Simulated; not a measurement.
# What PBE and HSE06 cost for BC31

The system is a supercell of composition BC31 with a charge of −1 per cell. A run at the HSE06 level (32 atoms, 1×1×1 shifted k mesh) finished in 4.0 s, on one NVIDIA H100 GPU and 2 threads of an AMD EPYC 7R13 (Zen 3), building on an earlier run. Every run below took under ten seconds.

Cell: 32 atoms, edges of 6.186 Å, angles of 109.5°, 5.70 Å³ per atom. Single points with forces, run with an electronic-structure code. Settings: a 1×1×1 shifted k mesh; no spin polarisation. Hardware for each run: one NVIDIA H100 GPU and 2 threads of an AMD EPYC 7R13 (Zen 3).

| Method | Basis | Gap (eV) | Largest force (eV/Å) | Wall time | Notes |
| --- | --- | --- | --- | --- | --- |
| PBE | PAW (an earlier set), 550 eV | 6.80 | 0.007 | 1.9 s |  |
| r²SCAN | PAW (an earlier set), 500 eV | 7.21 | 0.039 | 1.6 s |  |
| HSE06 | PAW (an earlier set), 420 eV | – | 0.104 | 4.0 s | started from an earlier run; also populations and analysis of states |

No ratio to PBE is drawn for r²SCAN or HSE06, since the runs differ in settings. At one k point in this cell, the results of HSE06 may be off.

Each time is the wall time of a single run on a shared host, where other jobs can slow it. Other jobs may have used the GPU too. The times of the program are those of a development build of December 2026. Gaps lie between the cell's highest filled and lowest empty level on the k mesh. The 1×1×1 mesh is coarse, and a denser one would cost more. The results hold for the settings shown, and need not be converged.
